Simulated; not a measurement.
# The cost of calculations on C2H7InO

C2H7InO (SMILES CO[CH2][InH2]) has 11 atoms, and is taken here as neutral and with spin multiplicity 1. A run at the CCSD(T)/def2-TZVPP level (241 basis functions) took 2.8 min, on 4 threads of an Arm Neoverse V2. Every run below took under five minutes.

Neighbour distances: In–C 2.19 Å, C–O 1.39 to 1.41 Å, In–H 1.73 Å, C–H 1.09 to 1.10 Å. Single points, computed with an electronic-structure code. Settings: core potential. Each one ran with 4 threads of an Arm Neoverse V2.

| Method | Basis | Energy (hartree) | Correlation energy (hartree) | HOMO–LUMO gap (eV) | Dipole (D) | Wall time | Notes |
| --- | --- | --- | --- | --- | --- | --- | --- |
| LDA | def2-TZVPP (241 functions) | −344.15394 | – | 2.71 | – | 1.1 s |  |
| revPBE-D4 | def2-TZVPP (241 functions) | −345.80429 | – | 2.89 | – | 1.9 s |  |
| B97M-V | def2-TZVPP (241 functions) | −345.76394 | – | 3.15 | – | 9.0 s |  |
| r²SCAN-D4 | def2-TZVPP (241 functions) | −345.76349 | – | 3.33 | 0.98 | 4.4 s | also forces |
| HSE06-D4 | def2-TZVPP (241 functions) | −345.59419 | – | 4.05 | – | 2.7 s |  |
| PBE0-D4 | def2-TZVPP (241 functions) | −345.60468 | – | 4.80 | – | 2.6 s |  |
| r²SCAN0-D4 | def2-TZVPP (241 functions) | −345.71064 | – | 5.13 | – | 4.0 s |  |
| PBE-QIDH | def2-TZVPP (241 functions) | −345.37139 | – | – | – | 5.0 s | 7 frozen orbitals |
| MP2 | def2-QZVPP (463 functions) | −345.00278 | −1.11616 | – | – | 18 s | 7 frozen orbitals |
| RPA@PBE | def2-TZVPP (241 functions) | −345.22764 | −1.40763 | – | – | 6.0 s | 7 frozen orbitals |
| CCSD(T) | def2-TZVPP (241 functions) | −344.82720 | −0.94950 | – | – | 2.8 min | 7 frozen orbitals |

With matching settings and hardware, PBE-QIDH/def2-TZVPP took about 4.3 times as long as LDA/def2-TZVPP, RPA@PBE/def2-TZVPP about 5.2 times and CCSD(T)/def2-TZVPP about 150 times. No ratio to LDA/def2-TZVPP is drawn for r²SCAN-D4/def2-TZVPP or MP2/def2-QZVPP, since the runs differ in settings.

The CCSD(T)/def2-TZVPP run was launched with `dft run in.yaml --threads 4 --pin off --events-out ev --progress --plain --max-ram 10444MiB`.

Times are wall-clock times, each measured once on a host shared with other jobs, which makes it rough. The times of the program are those of a development build of December 2026. Unless noted, its times include a search for a lower state from other starts. Results belong to these settings; their convergence is not shown here.
